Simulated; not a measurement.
# Timings for CH6AlBGe: HF and r²SCAN

CH6AlBGe has 10 atoms, and is taken here as neutral and with spin multiplicity 1. A run at the r²SCAN-D4/def2-SVP level (108 basis functions) needed 1.2 s, on 2 threads of an Intel Xeon 6975P-C (Granite Rapids). Every run below took under ten seconds.

Neighbour distances include: Al–Ge 2.81 Å, Ge–C 2.01 Å, Al–C 2.02 Å, Al–B 2.49 Å. Single points, computed with an electronic-structure code. Each one ran with 2 threads of an Intel Xeon 6975P-C (Granite Rapids).

| Method | Basis | Energy (hartree) | HOMO–LUMO gap (eV) | Wall time | Notes |
| --- | --- | --- | --- | --- | --- |
| r²SCAN-D4 | def2-SVP (108 functions) | −2385.46395 | 2.29 | 1.2 s | no search from other starts |
| HF | STO-3G (43 functions) | −2355.95761 | – | 0.16 s |  |

No ratio is drawn from the two times, since the runs differ in settings.

The r²SCAN-D4/def2-SVP run was launched with `dft run input.yaml --threads 2 --pin off --max-ram 4350MiB --events-out events.jsonl --progress --plain --runs-dir runs`.

Times are wall-clock times, each measured once on a shared host, where other jobs can slow it. The times of the program are those of a development build of December 2026. Unless noted, its times include a search for a lower state from other starts. Results belong to these settings; their convergence is not shown here.
